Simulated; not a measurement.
# Timings for C4H2BrClN2: r²SCAN, CCSD(T) and more

C4H2BrClN2 (SMILES Clc1nccc(Br)n1) has 10 atoms, and is taken here as neutral and with spin multiplicity 1. A run at the CCSD(T)/def2-SVP level (144 basis functions) took 75 s, on 2 threads of an Arm Neoverse V2. Every run below took under five minutes.

Neighbour distances include: C–Br 1.88 Å, C–Cl 1.72 Å, C–N 1.31 to 1.33 Å, C–C 1.39 to 1.40 Å. Single points, run with an electronic-structure code. Each one ran with 2 threads of an Arm Neoverse V2.

| Method | Basis | Energy (hartree) | Correlation energy (hartree) | Wall time | Notes |
| --- | --- | --- | --- | --- | --- |
| MP2 | def2-TZVPP (304 functions) | −3295.01312 | −1.46831 | 21 s | 20 frozen orbitals |
| CCSD(T) | def2-SVP (144 functions) | −3294.03569 | −1.26371 | 75 s | 20 frozen orbitals |

No ratio is drawn from the two times, since the runs differ in settings.

Another geometry was used too. Neighbour distances include: C–Br 1.89 Å, C–Cl 1.69 Å, C–N 1.31 to 1.32 Å, C–C 1.39 Å. Single point, run with an electronic-structure code. Settings: def2-SVP (144 functions); no search from other starts. r²SCAN-D4 took 4.8 s on 2 threads of an Arm Neoverse V2. Result: energy −3296.65171 hartree, HOMO–LUMO gap 4.19 eV.

The CCSD(T)/def2-SVP run was launched with `dft run input.yaml --threads 2 --pin off --max-ram 5220MiB --events-out events.jsonl --progress --plain --runs-dir runs`.

Each time is the wall time of a single run on a host shared with other jobs, which makes it rough. The times of the program are those of a development build of December 2026. Unless noted, its times include a search for a lower state from other starts. The results hold for the settings shown, and need not be converged.
